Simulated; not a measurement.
# Timings for Ca5Cd3F16: PBEsol and r²SCAN

The system is a periodic cell of composition Ca5Cd3F16. A run at the r²SCAN level (96 atoms, 1×1×1 shifted k mesh) took 7.1 s, on one NVIDIA GB300 GPU and 8 threads of an Arm Neoverse V2.

Cell: 96 atoms, space group P1, edges of 10.818 Å, angles of 90°, 13.19 Å³ per atom. Single point with forces, populations and analysis of states, computed with an electronic-structure code. Settings: plane waves to 500 eV with PAW; a 1×1×1 shifted k mesh; no spin polarisation; symmetry off. r²SCAN took 7.1 s on one NVIDIA GB300 GPU and 8 threads of an Arm Neoverse V2. Result: gap 5.85 eV, largest force 0.040 eV/Å.

Starting cell: 96 atoms, space group P1, edges of 10.814 Å, angles of 90°, 13.17 Å³ per atom. Relaxation of the atoms and part of the cell, run with an electronic-structure code. Further output: populations. Settings: plane waves to 420 eV with PAW; a 1×1×1 shifted k mesh; no spin polarisation; symmetry off. PBEsol took 7.5 s on one NVIDIA GB300 GPU and 8 threads of an Arm Neoverse V2. Result: relaxed volume 13.19 Å³/atom, gap 5.01 eV.

The r²SCAN run was launched with `dft run in.yaml --threads 8 --pin off --max-ram 118750MiB --runs-dir r --events-out ev --progress --plain --backend cuda --devices 0,`.

Each time is the wall time of a single run on a host shared with other jobs, which makes it rough. Other jobs may have used the GPU too. The times of the program are those of a development build of December 2026. Gaps are read on the k mesh, which can miss the band edges. Results belong to these settings; their convergence is not shown here.
